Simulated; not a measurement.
# What ωB97M-V and B2GP-PLYP cost for C3H9BO

C3H9BO has 14 atoms, and is taken here with a charge of +1 and with spin multiplicity 2. A run at the B2GP-PLYP/ANO-RCC-VTZP level (276 basis functions) took 81 s, on 4 threads of an Arm Neoverse V1.

Neighbour distances include: B–O 1.35 Å, C–C 1.53 Å, B–C 1.57 Å, O–H 0.96 Å. Single point, computed with an electronic-structure code. Settings: def2-QZVPD (615 functions); unrestricted. ωB97M-V took 3.8 min on 4 threads of an Intel Xeon at 2.5 GHz (Skylake/Cascade Lake). Result: energy −219.46712 hartree.

Another geometry was used too. Neighbour distances include: B–O 1.38 Å, C–C 1.56 to 1.61 Å, B–C 1.50 Å, O–H 1.00 Å. The geometry need not be a minimum. Single point with forces, run with an electronic-structure code. Settings: ANO-RCC-VTZP (276 functions); unrestricted. B2GP-PLYP (5 frozen orbitals) took 81 s on 4 threads of an Arm Neoverse V1. Result: energy −219.41708 hartree.

The B2GP-PLYP/ANO-RCC-VTZP run was launched with `dft run in.yaml --threads 4 --pin off --events-out ev --progress --plain --max-ram 10444MiB`.

Each time is the wall time of a single run on a shared host, where other jobs can slow it. The times of the program are those of a development build of December 2026. Unless noted, its times include a search for a lower state from other starts. Results belong to these settings; their convergence is not shown here.
